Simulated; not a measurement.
# The cost of calculations on CH3BGa

CH3BGa has 6 atoms, and is taken here with a charge of −1 and with spin multiplicity 1. A run at the r²SCAN-D4/def2-SVPD level (102 basis functions) finished in 4.5 s, on 1 thread of an Arm Neoverse N1. Every run below took under ten seconds.

Neighbour distances: Ga–C 2.24 Å, B–C 1.35 Å, C–H 1.08 Å, B–H 1.17 Å. No bond of normal length joins CH2BGa and H, which come within 2.24 Å. Single points, computed with an electronic-structure code. Each one ran with 1 thread of an Arm Neoverse N1.

| Method | Basis | Energy (hartree) | Wall time | Notes |
| --- | --- | --- | --- | --- |
| r²SCAN-D4 | def2-SVPD (102 functions) | −1989.18954 | 4.5 s | no search from other starts |
| HF | STO-3G (31 functions) | −1964.02603 | 0.82 s |  |

No ratio is drawn from the two times, since the runs differ in settings.

The r²SCAN-D4/def2-SVPD run was launched with `dft run input.yaml --threads 1 --pin off --max-ram 2610MiB --events-out events.jsonl --progress --plain --runs-dir runs`.

Times are wall-clock times, each measured once on a shared host, where other jobs can slow it. The times of the program are those of a development build of December 2026. Unless noted, its times include a search for a lower state from other starts. The results hold for the settings shown, and need not be converged.
